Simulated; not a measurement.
# The cost of calculations on C2H5FSi2

C2H5FSi2 (SMILES F[SiH]1C=C[SiH2]1) has 10 atoms, and is taken here as neutral and with spin multiplicity 1. A run at the CCSD(T)/def2-TZVPP level (247 basis functions) finished in 1.9 min, on 4 threads of an Arm Neoverse V2.

Neighbour distances include: Si–Si 2.33 Å, Si–F 1.60 Å, Si–C 1.86 to 1.88 Å, C–C 1.35 Å. Single points, computed with an electronic-structure code. Hardware for each run: 4 threads of an Arm Neoverse V2.

| Method | Basis | Energy (hartree) | Correlation energy (hartree) | HOMO–LUMO gap (eV) | Dipole (D) | Wall time | Notes |
| --- | --- | --- | --- | --- | --- | --- | --- |
| PBE-D4 | def2-TZVPP (247 functions) | −757.67080 | – | 4.58 | 1.62 | 2.5 s | also forces |
| r²SCAN-D4 | def2-TZVPP (247 functions) | −758.02457 | – | 5.05 | 1.65 | 5.0 s | also forces |
| B3LYP-D4 | def2-TZVPP (247 functions) | −758.22392 | – | 6.36 | 1.66 | 4.6 s | also forces |
| PBE0-D4 | def2-TZVPP (247 functions) | −757.73637 | – | 6.74 | – | 3.1 s |  |
| ωB97X-V | def2-TZVPP (247 functions) | −758.01745 | – | 11.27 | – | 7.5 s |  |
| B2PLYP | def2-TZVPP (247 functions) | −757.79942 | – | – | – | 5.5 s | 13 frozen orbitals |
| MP2 | def2-QZVPP (461 functions) | −756.96056 | −0.85974 | – | – | 21 s | 13 frozen orbitals |
| CCSD(T) | def2-TZVPP (247 functions) | −756.94839 | −0.87363 | – | – | 1.9 min | 13 frozen orbitals |

On like hardware and at like settings, r²SCAN-D4/def2-TZVPP took about 1.9 times as long as PBE-D4/def2-TZVPP, and B3LYP-D4/def2-TZVPP about 1.8 times. No ratio to PBE-D4/def2-TZVPP is drawn for the other higher levels, since the runs differ in settings.

The CCSD(T)/def2-TZVPP run was launched with `dft run in.yaml --threads 4 --pin off --events-out ev --progress --plain --max-ram 10444MiB`.

Times are wall-clock times, each measured once on a host shared with other jobs, which makes it rough. The times of the program are those of a development build of December 2026. Unless noted, its times include a search for a lower state from other starts. The results hold for the settings shown, and need not be converged.
